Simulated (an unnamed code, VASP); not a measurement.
# K2ZnS2: results and run times by method

The system is a crystal of composition K2ZnS2. A relaxation of cell and atoms at the r²SCAN+rVV10 level (5 atoms, 6×6×4 k mesh) took 3.2 min in the unnamed code, on 2 threads of an Intel Xeon at 2.5 GHz (Skylake/Cascade Lake).

Starting cell: 5 atoms, space group P-3m1, edges of 4.232, 4.232 and 8.015 Å, angles of 90°, 90° and 120°, 24.86 Å³ per atom. Relaxation of cell and atoms, run with the unnamed code. Further output: fields on a grid. Settings: plane waves to 500 eV with PAW; a 6×6×4 k mesh; no spin polarisation. r²SCAN+rVV10 took 3.2 min on 2 threads of an Intel Xeon at 2.5 GHz (Skylake/Cascade Lake). Result: relaxed volume 24.00 Å³/atom, gap 1.37 eV.

The cell is the same as at the start above. Single point with forces and stress, computed with VASP 6.6.1. Settings: plane waves to 500 eV with PAW (K_sv, S, Zn); a 6×6×4 k mesh; no spin polarisation; PBEsol. Result: gap 0.75 eV, pressure 0.1 GPa, largest force 0.024 eV/Å.

The r²SCAN+rVV10 run was launched with `dft run input.yaml --threads 2 --pin off --max-ram 2211MiB --backend cpu --events-out ev --progress --plain --runs-dir out`.

Each time is the wall time of a single run on a shared host, where other jobs can slow it. The times of the unnamed code are those of a development build of December 2026. Gaps are read on the k mesh, which can miss the band edges. Results belong to these settings; their convergence is not shown here.
